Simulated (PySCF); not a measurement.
C2H2LiN2: results and run times by method

C2H2LiN2 has 7 atoms, and is taken here with a charge of +1 and with spin multiplicity 1. A run at the B3LYP-D3(BJ)/def2-SV(P) level (69 basis functions) took 4.2 s in PySCF, on 1 thread of an Intel Xeon at 2.5 GHz. Every run below took under a minute.

Neighbour distances include: C–N 1.16 to 1.28 Å, C–C 1.43 Å, Li–N 1.95 Å, N–H 1.03 Å. Single points, run with PySCF 2.14.0 (with in-house routines). Settings: density fitting. Each run used 1 thread of an Intel Xeon at 2.5 GHz.

Method        Basis                      Energy (hartree)  HOMO–LUMO gap (eV)  Wall time
B3LYP-D3(BJ)  def2-SV(P) (69 functions)  −194.06589        6.35                4.2 s
M06-2X        pcseg-2 (163 functions)    −194.19834        9.00                26 s
ωB97X-D3(BJ)  def2-TZVP (150 functions)  −194.33878        11.37               11 s

No ratio to B3LYP-D3(BJ)/def2-SV(P) is drawn for M06-2X/pcseg-2 or ωB97X-D3(BJ)/def2-TZVP, since the runs differ in settings.

Times are wall-clock times, each measured once on a shared host, where other jobs can slow it. Results belong to these settings; their convergence is not shown here.
